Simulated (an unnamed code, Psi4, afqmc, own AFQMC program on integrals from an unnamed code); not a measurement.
# How long does CCSDT(Q) take for C2H2?

C2H2 has 4 atoms, and is taken here with a charge of +1 and with spin multiplicity 2. A run at the CCSDT(Q)/cc-pVTZ level (88 basis functions) finished in 28 s in the unnamed code, on one NVIDIA H100 GPU and 2 threads of an AMD EPYC 7R13 (Zen 3).

Neighbour distances: C–C 1.20 Å, C–H 1.06 Å. Single points, run with the unnamed code.

| Method | Basis | Energy (hartree) | Correlation energy (hartree) | Wall time | Hardware | Notes |
| --- | --- | --- | --- | --- | --- | --- |
| PBE | cc-pVTZ (88 functions) | −76.83033 | – | 5.5 s | 1 × NVIDIA H100 + 2 threads, AMD EPYC 7R13 (Zen 3) | unrestricted |
| r²SCAN | cc-pVTZ (88 functions) | −76.89180 | – | 6.5 s | 1 × NVIDIA H100 + 2 threads, AMD EPYC 7R13 (Zen 3) | unrestricted; also forces |
| HF | cc-pVTZ (88 functions) | −76.48946 | – | 0.63 s | 1 thread, AMD EPYC 7R13 (Zen 3) | unrestricted |
| B3LYP | cc-pVTZ (88 functions) | −76.94592 | – | 4.8 s | 1 × NVIDIA H100 + 2 threads, AMD EPYC 7R13 (Zen 3) | unrestricted |
| HSE06 | cc-pVTZ (88 functions) | −76.83536 | – | 7.0 s | 1 × NVIDIA H100 + 2 threads, AMD EPYC 7R13 (Zen 3) | unrestricted |
| PBE0 | cc-pVTZ (88 functions) | −76.84004 | – | 6.0 s | 1 × NVIDIA H100 + 2 threads, AMD EPYC 7R13 (Zen 3) | unrestricted; also forces |
| B2PLYP | cc-pVTZ (88 functions) | −76.87264 | – | 4.6 s | 1 × NVIDIA H100 + 2 threads, AMD EPYC 7R13 (Zen 3) | 2 frozen orbitals; unrestricted |
| RPA@PBE | cc-pVTZ (88 functions) | −76.91225 | −0.43754 | 11 s | 1 × NVIDIA H100 + 2 threads, AMD EPYC 7R13 (Zen 3) | 2 frozen orbitals; unrestricted |
| CCSD(T) | cc-pVTZ (88 functions) | −76.76698 | −0.27751 | 8.0 s | 1 × NVIDIA H100 + 2 threads, AMD EPYC 7R13 (Zen 3) | 2 frozen orbitals; unrestricted; also forces |
| CCSD(T) | def2-QZVPP (174 functions) | −76.78675 | −0.29141 | 12 s | 4 threads, Arm Neoverse V1 | 2 frozen orbitals; unrestricted |
| CCSDT(Q) | cc-pVTZ (88 functions) | −76.76828 | −0.27881 | 28 s | 1 × NVIDIA H100 + 2 threads, AMD EPYC 7R13 (Zen 3) | 2 frozen orbitals; unrestricted |
| CCSDTQ | cc-pVDZ (38 functions) | −76.69647 | −0.23380 | 19 s | 1 × NVIDIA H100 + 2 threads, AMD EPYC 7R13 (Zen 3) | 2 frozen orbitals; restricted open-shell |

No ratio to PBE/cc-pVTZ is drawn for the higher levels, because of different hardware or settings or searches for a lower state. CCSDT(Q)/cc-pVTZ lies 1.30 millihartree below CCSD(T)/cc-pVTZ.

Neighbour distances at the start: C–C 1.24 Å, C–H 1.08 Å. Geometry optimisations, computed with the unnamed code. Settings: unrestricted.

| Method | Basis | Energy (hartree) | Correlation energy (hartree) | Wall time | Hardware | Notes |
| --- | --- | --- | --- | --- | --- | --- |
| PBE-D4 | def2-TZVPP (90 functions) | −76.83945 | – | 4.2 s | 2 threads, Arm Neoverse V1 |  |
| r²SCAN-D4 | def2-TZVPP (90 functions) | −76.89824 | – | 6.5 s | 2 threads, Arm Neoverse V1 |  |
| B3LYP-D4 | def2-TZVPP (90 functions) | −76.95303 | – | 3.5 s | 2 threads, Arm Neoverse V1 |  |
| B2PLYP | def2-TZVPP (90 functions) | −76.87893 | – | 9.3 s | 2 threads, Arm Neoverse V1 | 2 frozen orbitals |
| MP2 | def2-TZVPP (90 functions) | −76.73905 | −0.24742 | 5.0 s | 1 thread, Intel Xeon 6975P-C (Granite Rapids) | 2 frozen orbitals |
| CCSD(T) | cc-pV(T+d)Z | −76.77309 | −0.28404 | 48 s | 2 threads, Arm Neoverse V1 | 2 frozen orbitals |

No ratio to PBE-D4/def2-TZVPP is drawn for the higher levels, because of different hardware or settings or possibly different numbers of steps.

Neighbour distances: C–C 1.20 Å, C–H 1.06 Å. Single point, computed with afqmc (an in-house AFQMC program). Settings: cc-pVDZ (38 functions); unrestricted; 9 correlated electrons; integrals made beforehand. AFQMC/HF (phaseless, with the HF trial state; statistical error 1.90 millihartree) result: energy −76.69218 hartree.

Neighbour distances: C–C 1.20 Å, C–H 1.06 Å. Single points, run with Psi4 1.11. Settings: def2-TZVPPD (108 functions); unrestricted.

| Method | Energy (hartree) | Correlation energy (hartree) | Notes |
| --- | --- | --- | --- |
| PBE | −76.83231 | – | also forces |
| r²SCAN | −76.89344 | – | also forces |
| HF | −76.49191 | – |  |
| HSE06 | −76.85030 | – |  |
| B2PLYP | −76.87464 | – | 2 frozen orbitals; density fitting for correlation |
| MP2 | −76.73412 | −0.24221 | 2 frozen orbitals |
| MP3 | −76.75618 | −0.26427 | 2 frozen orbitals |
| CCSD(T) | −76.76887 | −0.27697 | 2 frozen orbitals |

MP2 gives 87 % of the correlation energy of CCSD(T).

The CCSDT(Q)/cc-pVTZ run was launched with `dft run in.yaml --threads 2 --pin off --events-out ev --progress --plain --max-ram 24576MiB --backend cuda --devices 0, --max-vram 18GiB`.

Each time is the wall time of a single run on a shared host, where other jobs can slow it. Other jobs may have used the GPU too. The unnamed code was a development build of December 2026, and later builds may differ in speed. Unless noted, its times include a search for a lower state from other starts. Results belong to these settings; their convergence is not shown here.
